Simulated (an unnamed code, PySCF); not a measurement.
# What PBE and MP2 cost for VOCl3

VOCl3 has 5 atoms, and is taken here with a charge of +1 and with spin multiplicity 2. A run at the MP2/cc-pVDZ level (111 basis functions) needed 7.9 min in the unnamed code, on 1 thread of an Arm Neoverse V1.

Neighbour distances: V–Cl 2.08 to 2.20 Å, V–O 1.52 Å. Single points, run with the unnamed code. Settings: unrestricted. Each run used 4 threads of an Intel Xeon at 2.5 GHz (Skylake/Cascade Lake).

| Method | Basis | Energy (hartree) | Wall time | Notes |
| --- | --- | --- | --- | --- |
| LDA | def2-TZVPP | −2392.63192 | 15 s |  |
| PBE-D4 | def2-TZVPP | −2398.89200 | 17 s |  |
| r²SCAN-D4 | def2-TZVPP | −2399.57473 | 33 s |  |
| B3LYP-D4 | def2-TZVPP | −2399.76138 | 32 s |  |
| PBE0-D4 | def2-SVP (99 functions) | −2398.24288 | 6.5 s |  |
| ωB97M-V | def2-TZVPP | −2399.51470 | 65 s |  |
| B2PLYP | def2-TZVPP | −2399.13090 | 46 s | 21 frozen orbitals |

No ratio to PBE-D4/def2-TZVPP is drawn for the higher levels, because of different settings or searches for a lower state.

Another geometry was used too. Neighbour distances: V–Cl 2.13 Å, V–O 1.54 Å. Single points, computed with PySCF 2.14.0. Settings: cc-pVDZ (111 functions); unrestricted. Each one ran with 1 thread of an Intel Xeon 6975P-C (Granite Rapids).

| Method | Energy (hartree) | Notes |
| --- | --- | --- |
| ωB97X | −2399.57189 |  |
| B2PLYP | −2398.98170 | 21 frozen orbitals |

⟨S²⟩ of the unrestricted determinant reaches 0.96, against 0.75 for a pure spin state.

The geometry is the same as just above. Single points, run with the unnamed code. Settings: cc-pVDZ (111 functions); unrestricted. Each run used 1 thread of an Arm Neoverse V1.

| Method | Energy (hartree) | Correlation energy (hartree) | Wall time | Notes |
| --- | --- | --- | --- | --- |
| PBE | −2398.84277 | – | 3.6 min |  |
| HF | −2395.93896 | – | 8.4 min |  |
| MP2 | −2396.85118 | −0.91221 | 7.9 min | 21 frozen orbitals |

No ratio to PBE is drawn for MP2, because of searches for a lower state. ⟨S²⟩ of the unrestricted determinant reaches 2.24, against 0.75 for a pure spin state.

The MP2/cc-pVDZ run was launched with `dft run job.yaml --threads 1 --pin off --max-ram 3480MiB --events-out events.jsonl --progress --plain --runs-dir runs`.

Times are wall-clock times, each measured once on a shared host, where other jobs can slow it. The unnamed code was a development build of December 2026, and later builds may differ in speed. Unless noted, its times include a search for a lower state from other starts. The results hold for the settings shown, and need not be converged.
